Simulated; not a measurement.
# The cost of calculations on C4H4F4

C4H4F4 (SMILES FCC=CC(F)(F)F) has 12 atoms, and is taken here as neutral and with spin multiplicity 1. A run at the CCSD(T)/def2-SVP level (132 basis functions) needed 33 s, on 4 threads of an Arm Neoverse V2. Every run below took under a minute.

Neighbour distances: C–F 1.34 to 1.37 Å, C–C 1.33 to 1.50 Å, C–H 1.08 to 1.10 Å. Single points, computed with an electronic-structure code. Each one ran with 4 threads of an Arm Neoverse V2.

| Method | Basis | Energy (hartree) | Correlation energy (hartree) | HOMO–LUMO gap (eV) | Dipole (D) | Wall time | Notes |
| --- | --- | --- | --- | --- | --- | --- | --- |
| BLYP-D4 | def2-TZVPP (304 functions) | −554.34292 | – | 5.32 | – | 3.5 s |  |
| revPBE-D4 | def2-TZVPP (304 functions) | −554.26528 | – | 5.35 | – | 3.5 s |  |
| B97M-V | def2-TZVPP (304 functions) | −554.28229 | – | 5.87 | – | 15 s |  |
| r²SCAN-D4 | def2-TZVPP (304 functions) | −554.17070 | – | 5.75 | 3.93 | 8.0 s | also forces |
| HSE06-D4 | def2-TZVPP (304 functions) | −553.83915 | – | 6.78 | – | 5.5 s |  |
| PBE0-D4 | def2-TZVPP (304 functions) | −553.86405 | – | 7.57 | – | 4.9 s |  |
| ωB97X-V | def2-TZVPP (304 functions) | −554.24533 | – | 12.22 | – | 12 s |  |
| B2PLYP | def2-TZVPP (304 functions) | −554.07172 | – | – | – | 11 s | 8 frozen orbitals |
| MP2 | def2-TZVPP (304 functions) | −553.40037 | −1.62825 | – | – | 7.5 s | 8 frozen orbitals |
| RPA@PBE | def2-TZVPP (304 functions) | −554.17477 | −2.49822 | – | – | 12 s | 8 frozen orbitals |
| CCSD(T) | def2-SVP (132 functions) | −552.43135 | −1.33102 | – | – | 33 s | 8 frozen orbitals |

On like hardware and at like settings, B2PLYP/def2-TZVPP took about 3.2 times as long as BLYP-D4/def2-TZVPP, MP2/def2-TZVPP about 2.2 times and RPA@PBE/def2-TZVPP about 3.3 times. No ratio to BLYP-D4/def2-TZVPP is drawn for r²SCAN-D4/def2-TZVPP or CCSD(T)/def2-SVP, since the runs differ in settings.

The CCSD(T)/def2-SVP run was launched with `dft run in.yaml --threads 4 --pin off --events-out ev --progress --plain --max-ram 11315MiB`.

Times are wall-clock times, each measured once on a shared host, where other jobs can slow it. The times of the program are those of a development build of December 2026. Unless noted, its times include a search for a lower state from other starts. Results belong to these settings; their convergence is not shown here.
